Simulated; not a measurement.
C5H12N2Zn: results and run times by method

C5H12N2Zn has 20 atoms, and is taken here as neutral and with spin multiplicity 1. A run at the CCSD(T)/def2-TZVPP level (449 basis functions) needed 32 s, on one NVIDIA H100 GPU and 4 threads of an AMD EPYC 7R13 (Zen 3). Every run below took under a minute.

Neighbour distances include: Zn–N 2.03 to 2.04 Å, Zn–C 1.95 to 2.44 Å, C–N 1.32 to 1.43 Å, C–C 1.49 Å. Single points, computed with an electronic-structure code. Each run used one NVIDIA H100 GPU and 4 threads of an AMD EPYC 7R13 (Zen 3).

Method      Basis                       Energy (hartree)  Correlation energy (hartree)  HOMO–LUMO gap (eV)  Dipole (D)  Wall time  Notes
LDA         def2-TZVPP (449 functions)  −2081.14998       –                             3.64                –           9.0 s
BLYP-D4     def2-TZVPP (449 functions)  −2086.75957       –                             3.67                –           9.0 s
B97M-V      def2-TZVPP (449 functions)  −2086.41825       –                             4.14                –           7.5 s
r²SCAN-D4   def2-TZVPP (449 functions)  −2086.59561       –                             4.15                2.55        7.0 s      also forces
HSE06-D4    def2-TZVPP (449 functions)  −2086.16086       –                             4.98                –           15 s
PBE0-D4     def2-TZVPP (449 functions)  −2086.18138       –                             5.74                –           7.0 s
r²SCAN0-D4  def2-TZVPP (449 functions)  −2086.52399       –                             6.04                –           7.5 s
B2PLYP      def2-TZVPP (449 functions)  −2086.23173       –                             –                   –           7.0 s      16 frozen orbitals
MP2         def2-QZVPP (859 functions)  −2085.10875       −1.90726                      –                   –           11 s       16 frozen orbitals
RPA@PBE     def2-TZVPP (449 functions)  −2085.76455       −2.73327                      –                   –           11 s       16 frozen orbitals
CCSD(T)     def2-TZVPP (449 functions)  −2085.01494       −1.86962                      –                   –           32 s       16 frozen orbitals

No ratio to LDA/def2-TZVPP is drawn for the higher levels, because of different settings or a GPU on a shared host. A busy host probably lengthened the runs of LDA/def2-TZVPP, BLYP-D4/def2-TZVPP and PBE0-D4/def2-TZVPP.

The CCSD(T)/def2-TZVPP run was launched with:
    dft run in.yaml --threads 4 --pin off --events-out ev --progress --plain --max-ram 66560MiB --backend cuda --devices 0, --max-vram 37GiB

Each time is the wall time of a single run on a shared host, where other jobs can slow it. Other jobs may have used the GPU too. The times of the program are those of a development build of December 2026. Unless noted, its times include a search for a lower state from other starts. The results hold for the settings shown, and need not be converged.
